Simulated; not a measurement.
# What HF and r²SCAN cost for CH6AlGaGe

CH6AlGaGe has 10 atoms, and is taken here as neutral and with spin multiplicity 1. A run at the r²SCAN-D4/def2-SVP level (126 basis functions) finished in 2.7 s, on 2 threads of an Arm Neoverse V2. Every run below took under ten seconds.

Neighbour distances include: Al–Ge 2.72 Å, Ga–Al 2.86 Å, Ge–C 1.91 Å, Ga–C 2.33 Å. Single points, run with an electronic-structure code. Each run used 2 threads of an Arm Neoverse V2.

| Method | Basis | Energy (hartree) | Wall time | Notes |
| --- | --- | --- | --- | --- |
| r²SCAN-D4 | def2-SVP (126 functions) | −4285.23950 | 2.7 s | no search from other starts |
| HF | STO-3G (56 functions) | −4232.30583 | 1.9 s |  |

No cost ratio is given, since the runs differ in settings.

The r²SCAN-D4/def2-SVP run was launched with `dft run input.yaml --threads 2 --pin off --max-ram 4350MiB --events-out events.jsonl --progress --plain --runs-dir runs`.

Each time is the wall time of a single run on a host shared with other jobs, which makes it rough. The program was a development build of December 2026, and later builds may differ in speed. Unless noted, its times include a search for a lower state from other starts. Results belong to these settings; their convergence is not shown here.
